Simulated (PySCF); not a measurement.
# C2H9GeOP: results and run times by method

C2H9GeOP (SMILES C[O][GeH]([CH3])[PH2]) has 14 atoms, and is taken here as neutral and with spin multiplicity 1. An NMR calculation at the B3LYP/pcSseg-1 level (161 basis functions) needed 19 s in PySCF, on 1 thread of an Arm Neoverse V1. Every run below took under a minute.

Neighbour distances include: Ge–P 2.32 Å, Ge–O 1.79 Å, Ge–C 1.95 Å, C–O 1.40 Å. NMR calculations, computed with PySCF 2.14.0 (with in-house routines). Settings: pcSseg-1 (161 functions); density fitting. Each one ran with 1 thread of an Arm Neoverse V1.

| Method | Mean C shielding (ppm) | Mean H shielding (ppm) | HOMO–LUMO gap (eV) | Wall time |
| --- | --- | --- | --- | --- |
| B97-D | 146.9 | 29.00 | 5.66 | 27 s |
| PBE | 147.9 | 28.79 | 5.53 | 27 s |
| B3LYP | 148.1 | 29.08 | 7.37 | 19 s |
| PBE0 | 154.2 | 28.97 | 7.80 | 18 s |
| mPW1PW91 | 153.2 | 29.02 | 7.83 | 19 s |

On like hardware and at like settings, PBE0 took about 0.68 times as long as PBE. A ratio under one can come from fewer iterations or a quieter host.

Times are wall-clock times, each measured once on a host shared with other jobs, which makes it rough. Results belong to these settings; their convergence is not shown here.
